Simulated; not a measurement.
# What PBE and PBE0 cost for SnH4OF

SnH4OF has 7 atoms, and is taken here with a charge of +1 and with spin multiplicity 1. A geometry optimisation at the PBE0-D4/def2-TZVP level (136 basis functions) finished in 27 s, on 2 threads of an Arm Neoverse V1. Every run below took under a minute.

Neighbour distances at the start include: Sn–F 2.42 Å, Sn–O 2.31 Å, Sn–H 1.79 Å, F–H 0.95 Å. Geometry optimisation, run with an electronic-structure code. Settings: def2-TZVP (136 functions); core potential. PBE0-D4 took 27 s on 2 threads of an Arm Neoverse V1. Result: energy −391.44346 hartree.

Neighbour distances at the start include: Sn–F 1.88 Å, Sn–O 2.18 Å, Sn–H 1.68 Å, F–H 0.91 Å. Geometry optimisation, computed with an electronic-structure code. Settings: def2-SVP (74 functions); core potential. PBE-D4 took 12 s on 2 threads of an Arm Neoverse V1. Result: energy −391.20811 hartree.

The PBE0-D4/def2-TZVP run was launched with `dft run in.yaml --threads 2 --pin off --events-out ev --progress --plain --max-ram 4352MiB`.

Times are wall-clock times, each measured once on a host shared with other jobs, which makes it rough. The times of the program are those of a development build of December 2026. Unless noted, its times include a search for a lower state from other starts. Results belong to these settings; their convergence is not shown here.
